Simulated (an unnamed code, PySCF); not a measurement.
# Timings for C3H7NSi: PBE, B3LYP and more

C3H7NSi (SMILES C=CC=N[SiH3]) has 12 atoms, and is taken here as neutral and with spin multiplicity 1. An NMR calculation at the B3LYP/pcSseg-2 level (285 basis functions) finished in 62 s in PySCF, on 1 thread of an Arm Neoverse N1.

Neighbour distances include: Si–N 1.75 Å, C–N 1.27 Å, C–C 1.34 to 1.46 Å, Si–H 1.49 to 1.50 Å. NMR calculations, computed with PySCF 2.14.0 (with in-house routines). Settings: pcSseg-2 (285 functions); density fitting.

| Method | Mean C shielding (ppm) | Mean H shielding (ppm) | HOMO–LUMO gap (eV) | Wall time | Hardware |
| --- | --- | --- | --- | --- | --- |
| BLYP | 15.2 | 25.27 | 3.17 | 75 s | 1 thread, Arm Neoverse N1 |
| PBE | 18.8 | 24.97 | 3.12 | 75 s | 1 thread, Arm Neoverse N1 |
| B3LYP | 18.0 | 25.32 | 5.06 | 62 s | 1 thread, Arm Neoverse N1 |
| PBE0 | 22.3 | 25.09 | 5.48 | 42 s | 1 thread, Intel Xeon Platinum 8488C (Sapphire Rapids) |

At the same numerical settings on the same kind of machine, B3LYP took about 0.82 times as long as PBE. A ratio under one can come from fewer iterations or a quieter host. No ratio to PBE is drawn for PBE0, since the runs differ in hardware.

Another geometry was used too. Neighbour distances include: Si–N 1.72 Å, C–N 1.26 Å, C–C 1.33 to 1.46 Å, Si–H 1.46 to 1.47 Å. Single point, computed with the unnamed code. Settings: def2-SVP (109 functions); no search from other starts. r²SCAN-D4 result: energy −462.37794 hartree.

The r²SCAN-D4/def2-SVP run was launched with `dft run input.yaml --threads 2 --pin off --max-ram 4350MiB --events-out events.jsonl --progress --plain --runs-dir runs`.

Each time is the wall time of a single run on a host shared with other jobs, which makes it rough. The unnamed code was a development build of December 2026. Results belong to these settings; their convergence is not shown here.
